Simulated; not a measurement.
# The cost of calculations on CH5F2NOSi

CH5F2NOSi (SMILES NC(F)[SiH](O)F) has 11 atoms, and is taken here as neutral and with spin multiplicity 1. A run at the CCSD(T)/def2-TZVPP level (267 basis functions) finished in 4.9 min, on 4 threads of an Arm Neoverse V1.

Neighbour distances include: Si–F 1.59 Å, Si–O 1.63 Å, Si–C 1.89 Å, C–F 1.43 Å. Single points, computed with an electronic-structure code. Each one ran with 4 threads of an Arm Neoverse V1.

| Method | Basis | Energy (hartree) | Correlation energy (hartree) | HOMO–LUMO gap (eV) | Dipole (D) | Wall time | Notes |
| --- | --- | --- | --- | --- | --- | --- | --- |
| PBE-D4 | def2-TZVPP (267 functions) | −660.03639 | – | 5.88 | 1.21 | 2.9 s | also forces |
| r²SCAN-D4 | def2-TZVPP (267 functions) | −660.37200 | – | 6.78 | 1.21 | 5.5 s | also forces |
| B3LYP-D4 | def2-TZVPP (267 functions) | −660.60372 | – | 7.66 | 1.17 | 5.0 s | also forces |
| PBE0-D4 | def2-TZVPP (267 functions) | −660.06961 | – | 8.25 | – | 3.2 s |  |
| ωB97X-V | def2-TZVPP (267 functions) | −660.40026 | – | 12.69 | – | 8.5 s |  |
| B2PLYP | def2-TZVPP (267 functions) | −660.21839 | – | – | – | 6.0 s | 10 frozen orbitals |
| MP2 | def2-QZVPP (505 functions) | −659.57093 | −1.34242 | – | – | 25 s | 10 frozen orbitals |
| CCSD(T) | def2-TZVPP (267 functions) | −659.50738 | −1.30559 | – | – | 4.9 min | 10 frozen orbitals |

With matching settings and hardware, r²SCAN-D4/def2-TZVPP took about 1.9 times as long as PBE-D4/def2-TZVPP, and B3LYP-D4/def2-TZVPP about 1.7 times. No ratio to PBE-D4/def2-TZVPP is drawn for the other higher levels, since the runs differ in settings.

The CCSD(T)/def2-TZVPP run was launched with `dft run in.yaml --threads 4 --pin off --events-out ev --progress --plain --max-ram 10444MiB`.

Times are wall-clock times, each measured once on a host shared with other jobs, which makes it rough. The times of the program are those of a development build of December 2026. Unless noted, its times include a search for a lower state from other starts. Results belong to these settings; their convergence is not shown here.
